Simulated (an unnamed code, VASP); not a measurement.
# ZrO2 at 2 levels of theory: results, times and hardware

The system is a crystal of composition ZrO2. A relaxation of cell and atoms at the r²SCAN level (12 atoms, 6×6×6 k mesh) needed 95 s in the unnamed code, on 2 threads of an Intel Xeon 6975P-C (Granite Rapids).

Starting cell: 12 atoms, space group Fddd, edges of 10.743, 9.488 and 6.501 Å, angles of 82.1°, 61° and 36.8°, 25.43 Å³ per atom. Relaxation of cell and atoms, run with the unnamed code. Settings: plane waves to 500 eV with PAW; a 6×6×6 k mesh; no spin polarisation. r²SCAN took 95 s on 2 threads of an Intel Xeon 6975P-C (Granite Rapids). Result: relaxed volume 25.44 Å³/atom, gap 5.14 eV.

Another cell: 12 atoms, space group Fddd, edges of 10.785, 9.532 and 6.518 Å, angles of 82.1°, 61.1° and 36.8°, 25.72 Å³ per atom. Single point with forces and stress, run with VASP 6.6.1. Settings: plane waves to 600 eV with PAW (O, Zr_sv); a 4×4×4 k mesh; no spin polarisation; PBE. Result: gap 4.66 eV, pressure 0.2 GPa, largest force 0.018 eV/Å.

The r²SCAN run was launched with `dft run input.yaml --threads 2 --pin off --max-ram 5120MiB --backend cpu --events-out ev --progress --plain --runs-dir out`.

Each time is the wall time of a single run on a host shared with other jobs, which makes it rough. The unnamed code was a development build of December 2026, and later builds may differ in speed. Gaps are read on the k mesh, which can miss the band edges. Results belong to these settings; their convergence is not shown here.
